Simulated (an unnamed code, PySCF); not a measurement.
C3H8BFN2: results and run times by method

C3H8BFN2 (SMILES FCC1CNBN1) has 15 atoms, and is taken here as neutral and with spin multiplicity 1. A run at the CCSD(T)/def2-SVP level (138 basis functions) took 33 s in the unnamed code, on 4 threads of an Arm Neoverse V1.

Neighbour distances include: C–F 1.38 Å, C–N 1.46 Å, C–C 1.53 to 1.55 Å, B–N 1.42 Å. Single points, run with the unnamed code. Each run used 4 threads of an Arm Neoverse V1.

Method   Basis                       Energy (hartree)  Correlation energy (hartree)  Wall time  Notes
MP2      def2-TZVPP (329 functions)  −352.75513        −1.26593                      9.6 s      7 frozen orbitals
CCSD(T)  def2-SVP (138 functions)    −352.18587        −1.10180                      33 s       7 frozen orbitals

No ratio is drawn from the two times, since the runs differ in settings.

Another geometry was used too. Neighbour distances include: C–F 1.37 Å, C–N 1.44 to 1.45 Å, C–C 1.54 Å, B–N 1.40 to 1.41 Å. TDDFT calculation with polarisability, computed with PySCF 2.14.0 (with in-house routines). Settings: def2-SVPD (207 functions); density fitting; PBE0 (6 singlets and 2 triplets). Result: lowest singlet excitation 5.60 eV, HOMO–LUMO gap 6.81 eV.

Another geometry was used too. Neighbour distances include: C–F 1.37 Å, C–N 1.44 to 1.45 Å, C–C 1.54 to 1.55 Å, B–N 1.40 to 1.41 Å. Single point, run with the unnamed code. Settings: def2-SVP (138 functions); no search from other starts. r²SCAN-D4 took 1.9 s on 4 threads of an Arm Neoverse V1. Result: energy −352.93546 hartree.

The CCSD(T)/def2-SVP run was launched with:
    dft run input.yaml --threads 4 --pin off --max-ram 7830MiB --events-out events.jsonl --progress --plain --runs-dir runs

Times are wall-clock times, each measured once on a shared host, where other jobs can slow it. The unnamed code was a development build of December 2026, and later builds may differ in speed. Unless noted, its times include a search for a lower state from other starts. The results hold for the settings shown, and need not be converged.
